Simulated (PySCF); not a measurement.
# How long does B3LYP take for C9H12Br3F3?

C9H12Br3F3 (SMILES C=CCC(Br)CC(Br)CC(Br)C(F)(F)F) has 27 atoms, and is taken here as neutral and with spin multiplicity 1. A run at the B3LYP/def2-SVP level (324 basis functions) took 91 s in PySCF, on 1 thread of an Arm Neoverse V2.

Neighbour distances: C–Br 1.96 to 1.98 Å, C–F 1.33 to 1.34 Å, C–C 1.32 to 1.52 Å, C–H 1.08 to 1.10 Å. NMR calculation with field gradients and fields on a grid, computed with PySCF 2.14.0 (with in-house routines). Settings: 6-31G* (288 functions); density fitting. ωB97X-D took 4.5 min on 1 thread of an Arm Neoverse V2. Result: mean C shielding 120.5 ppm, mean H shielding 28.76 ppm, HOMO–LUMO gap 10.87 eV.

The geometry is the same as above. Single point, computed with PySCF 2.14.0 (with in-house routines). Settings: def2-SVP (324 functions); density fitting. B3LYP took 91 s on 1 thread of an Arm Neoverse V2. Result: energy −8370.83849 hartree, HOMO–LUMO gap 6.82 eV, dipole 2.94 D.

Each time is the wall time of a single run on a shared host, where other jobs can slow it. The results hold for the settings shown, and need not be converged.
